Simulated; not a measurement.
# BH4O2Br: results and run times by method

BH4O2Br has 8 atoms, and is taken here as neutral and with spin multiplicity 1. A run at the CCSD(T)/def2-TZVPP level (197 basis functions) took 89 s, on 4 threads of an Arm Neoverse V1.

Neighbour distances: B–Br 1.94 Å, B–O 1.35 Å, O–H 0.96 Å, H–H 0.75 Å. No bond of normal length joins BH2O2Br and H2, which come within 3.13 Å. The geometry need not be a minimum. Single points, computed with an electronic-structure code. Hardware for each run: 4 threads of an Arm Neoverse V1.

| Method | Basis | Energy (hartree) | Correlation energy (hartree) | HOMO–LUMO gap (eV) | Wall time | Notes |
| --- | --- | --- | --- | --- | --- | --- |
| LDA | def2-TZVPP (197 functions) | −2747.11630 | – | – | 0.90 s |  |
| PBE-D4 | def2-TZVPP (197 functions) | −2751.47197 | – | – | 1.5 s |  |
| B97M-V | def2-TZVPP (197 functions) | −2751.56266 | – | – | 7.0 s |  |
| r²SCAN-D4 | def2-TZVPP (197 functions) | −2751.95677 | – | – | 3.1 s |  |
| HF | STO-3G (37 functions) | −2719.14792 | – | – | 0.15 s |  |
| B3LYP-D4 | def2-TZVPP (197 functions) | −2752.10659 | – | – | 2.3 s |  |
| PBE0-D4 | def2-TZVPP (197 functions) | −2751.56783 | – | 8.95 | 2.2 s |  |
| ωB97M-V | def2-TZVPP (197 functions) | −2751.85486 | – | – | 6.5 s |  |
| PBE-QIDH | def2-TZVPP (197 functions) | −2751.23553 | – | – | 3.9 s | 12 frozen orbitals |
| MP2 | def2-QZVPP (380 functions) | −2750.66523 | −1.24685 | – | 14 s | 12 frozen orbitals |
| RPA@PBE | def2-TZVPP (197 functions) | −2750.66894 | −1.35721 | – | 3.9 s | 12 frozen orbitals |
| CCSD(T) | def2-TZVPP (197 functions) | −2750.29053 | −0.93031 | – | 89 s | 12 frozen orbitals |

With matching settings and hardware, PBE-QIDH/def2-TZVPP took about 2.6 times as long as PBE-D4/def2-TZVPP, RPA@PBE/def2-TZVPP about 2.6 times and CCSD(T)/def2-TZVPP about 59 times. No ratio to PBE-D4/def2-TZVPP is drawn for MP2/def2-QZVPP, since the runs differ in settings.

The CCSD(T)/def2-TZVPP run was launched with `dft run in.yaml --threads 4 --pin off --events-out ev --progress --plain --max-ram 9574MiB`.

Each time is the wall time of a single run on a host shared with other jobs, which makes it rough. The program was a development build of December 2026, and later builds may differ in speed. Unless noted, its times include a search for a lower state from other starts. Results belong to these settings; their convergence is not shown here.
